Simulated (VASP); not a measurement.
# Timings for WRe2: PBE and r²SCAN

The system is a crystal of composition WRe2. A run at the r²SCAN level (6 atoms, 8×8×8 k mesh) needed 16 min in VASP, with 1 MPI rank on an Intel Xeon.

Cell: 6 atoms, space group Pn-3m, edges of 5.326 Å, angles of 90°, 25.17 Å³ per atom. Single points, run with VASP 6.6.1. Settings: an 8×8×8 k mesh; no spin polarisation.
- PBE (plane waves to 520 eV with PAW (Re, W_sv)): 2.2 min with 1 MPI rank on an AMD EPYC 9R45 (Zen 5); no gap, pressure 1.3 GPa
- r²SCAN (plane waves to 660 eV with PAW (Re, W_sv)): 16 min with 1 MPI rank on an Intel Xeon; no gap, pressure −2.5 GPa

No cost ratio is given, since the runs differ in hardware and settings. The time of r²SCAN includes a first step with PBE, which took 5.3 min.

Each step of the r²SCAN run was launched with `mpirun -np 1 vasp_std > vasp.out`.

Each time is the wall time of a single run on a shared host, where other jobs can slow it. The results hold for the settings shown, and need not be converged.
